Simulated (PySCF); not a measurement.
# What PW91 and HSE06 cost for C4H9AlBrN

C4H9AlBrN (SMILES CC#[N+][AlH-]([Br])[CH2]C) has 16 atoms, and is taken here as neutral and with spin multiplicity 1. A TDDFT calculation at the HSE06/def2-SVPD level (237 basis functions) needed 58 s in PySCF, on 1 thread of an Arm Neoverse V2. Every run below took under a minute.

Neighbour distances include: Al–Br 2.28 Å, Al–N 2.02 Å, Al–C 2.01 Å, C–N 1.15 Å. TDDFT calculations with polarisability, run with PySCF 2.14.0 (with in-house routines). Settings: def2-SVPD (237 functions); density fitting. Each run used 1 thread of an Arm Neoverse V2.
- PW91 (1 singlet; Tamm–Dancoff): 39 s; lowest singlet excitation 3.34 eV, HOMO–LUMO gap 3.33 eV
- HSE06 (3 singlets): 58 s; lowest singlet excitation 4.44 eV, HOMO–LUMO gap 4.79 eV
- PBE0 (6 singlets and 2 triplets): 45 s; lowest singlet excitation 4.53 eV, HOMO–LUMO gap 5.57 eV

No ratio to PW91 is drawn for HSE06 or PBE0, since the runs differ in settings.

Each time is the wall time of a single run on a host shared with other jobs, which makes it rough. The results hold for the settings shown, and need not be converged.
